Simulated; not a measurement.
# C3H4FGe at 11 levels of theory: results, times and hardware

C3H4FGe (SMILES C#[C][Ge]([CH3])[F]) has 9 atoms, and is taken here as neutral and with spin multiplicity 2. A run at the CCSD(T)/def2-TZVPP level (228 basis functions) took 15 s, on one NVIDIA H100 GPU and 2 threads of an AMD EPYC 7R13 (Zen 3). Every run below took under a minute.

Neighbour distances: Ge–F 1.75 Å, Ge–C 1.90 to 1.95 Å, C–C 1.21 Å, C–H 1.07 to 1.09 Å. Single points, computed with an electronic-structure code. Settings: unrestricted.

| Method | Basis | Energy (hartree) | Correlation energy (hartree) | Dipole (D) | Wall time | Hardware | Notes |
| --- | --- | --- | --- | --- | --- | --- | --- |
| BLYP-D4 | def2-TZVPP (228 functions) | −2293.62227 | – | – | 4.6 s | 2 threads, AMD EPYC 7R13 (Zen 3) |  |
| revPBE-D4 | def2-TZVPP (228 functions) | −2293.39714 | – | – | 4.7 s | 2 threads, AMD EPYC 7R13 (Zen 3) |  |
| B97M-V | def2-TZVPP (228 functions) | −2293.18175 | – | – | 19 s | 2 threads, AMD EPYC 7R13 (Zen 3) |  |
| r²SCAN-D4 | def2-TZVPP (228 functions) | −2293.48572 | – | 2.49 | 11 s | 2 threads, AMD EPYC 7R13 (Zen 3) | also forces |
| HSE06-D4 | def2-TZVPP (228 functions) | −2293.09411 | – | – | 8.5 s | 2 threads, AMD EPYC 7R13 (Zen 3) |  |
| PBE0-D4 | def2-TZVPP (228 functions) | −2293.10453 | – | – | 9.0 s | 2 threads, AMD EPYC 7R13 (Zen 3) |  |
| ωB97X-V | def2-TZVPP (228 functions) | −2293.34098 | – | – | 18 s | 2 threads, AMD EPYC 7R13 (Zen 3) |  |
| B2PLYP | def2-TZVPP (228 functions) | −2293.08261 | – | – | 13 s | 2 threads, AMD EPYC 7R13 (Zen 3) | 13 frozen orbitals |
| MP2 | def2-QZVPP (437 functions) | −2292.10710 | −1.26630 | – | 8.5 s | 1 × NVIDIA H100 + 2 threads, AMD EPYC 7R13 (Zen 3) | 13 frozen orbitals |
| RPA@PBE | def2-TZVPP (228 functions) | −2292.21484 | −1.49908 | – | 11 s | 2 threads, AMD EPYC 7R13 (Zen 3) | 13 frozen orbitals |
| CCSD(T) | def2-TZVPP (228 functions) | −2291.80120 | −1.01200 | – | 15 s | 1 × NVIDIA H100 + 2 threads, AMD EPYC 7R13 (Zen 3) | 13 frozen orbitals |

No ratio to BLYP-D4/def2-TZVPP is drawn for the higher levels, because of different hardware or settings or searches for a lower state.

The CCSD(T)/def2-TZVPP run was launched with `dft run in.yaml --threads 2 --pin off --events-out ev --progress --plain --max-ram 32768MiB --backend cuda --devices 0, --max-vram 18GiB`.

Each time is the wall time of a single run on a shared host, where other jobs can slow it. Other jobs may have used the GPU too. The times of the program are those of a development build of December 2026. Unless noted, its times include a search for a lower state from other starts. Results belong to these settings; their convergence is not shown here.
